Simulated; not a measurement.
# The cost of calculations on C2ClF2Si

C2ClF2Si (SMILES [C]#C[Si](F)(F)Cl) has 6 atoms, and is taken here as neutral and with spin multiplicity 4, which need not be its ground state. A run at the BHLYP/aug-pcseg-2 level (284 basis functions) needed 9.0 s, on one NVIDIA H100 GPU and 2 threads of an AMD EPYC 7R13 (Zen 3). Every run below took under a minute.

Neighbour distances: Si–Cl 2.01 Å, Si–F 1.57 Å, Si–C 1.80 Å, C–C 1.21 Å. Single points, run with an electronic-structure code. Settings: unrestricted.

| Method | Basis | Energy (hartree) | Dipole (D) | Wall time | Hardware | Notes |
| --- | --- | --- | --- | --- | --- | --- |
| BHLYP | aug-pcseg-2 (284 functions) | −1025.47654 | – | 9.0 s | 1 × NVIDIA H100 + 2 threads, AMD EPYC 7R13 (Zen 3) |  |
| LC-ωPBE | STO-3G (38 functions) | −1012.63663 | 2.52 | 12 s | 2 threads, AMD EPYC 7R13 (Zen 3) | also forces |

No cost ratio is given, since the runs differ in hardware and settings.

The BHLYP/aug-pcseg-2 run was launched with `dft run in.yaml --threads 2 --pin off --events-out ev --progress --plain --max-ram 22528MiB --backend cuda --devices 0, --max-vram 18GiB`.

Each time is the wall time of a single run on a host shared with other jobs, which makes it rough. Other jobs may have used the GPU too. The times of the program are those of a development build of December 2026. Unless noted, its times include a search for a lower state from other starts. The results hold for the settings shown, and need not be converged.
